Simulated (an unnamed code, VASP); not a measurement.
# The cost of calculations on LaSb

The system is a crystal of composition LaSb. A relaxation at fixed volume at the r²SCAN level (2 atoms, 10×10×8 k mesh) took 37 s in the unnamed code, on 2 threads of an Arm Neoverse V2.

Starting cell: 2 atoms, space group P-6m2, edges of 4.497, 4.497 and 4.107 Å, angles of 90°, 90° and 120°, 35.96 Å³ per atom. Relaxation at fixed volume, computed with the unnamed code. Settings: plane waves to 500 eV with PAW; a 10×10×8 k mesh; no spin polarisation. r²SCAN took 37 s on 2 threads of an Arm Neoverse V2. Result: gap 0.08 eV.

Starting cell: 2 atoms, space group P-6m2, edges of 4.501, 4.501 and 4.101 Å, angles of 90°, 90° and 120°, 35.98 Å³ per atom. Relaxation of cell and atoms, run with VASP 6.6.1. Settings: plane waves to 500 eV with PAW (La, Sb); a 12×12×14 k mesh; no spin polarisation. PBE result: relaxed volume 35.84 Å³/atom, no gap.

The r²SCAN run was launched with `dft run input.yaml --threads 2 --pin off --max-ram 2662MiB --backend cpu --events-out ev --progress --plain --runs-dir out`.

Each time is the wall time of a single run on a shared host, where other jobs can slow it. The unnamed code was a development build of December 2026, and later builds may differ in speed. Gaps are read on the k mesh, which can miss the band edges. The results hold for the settings shown, and need not be converged.
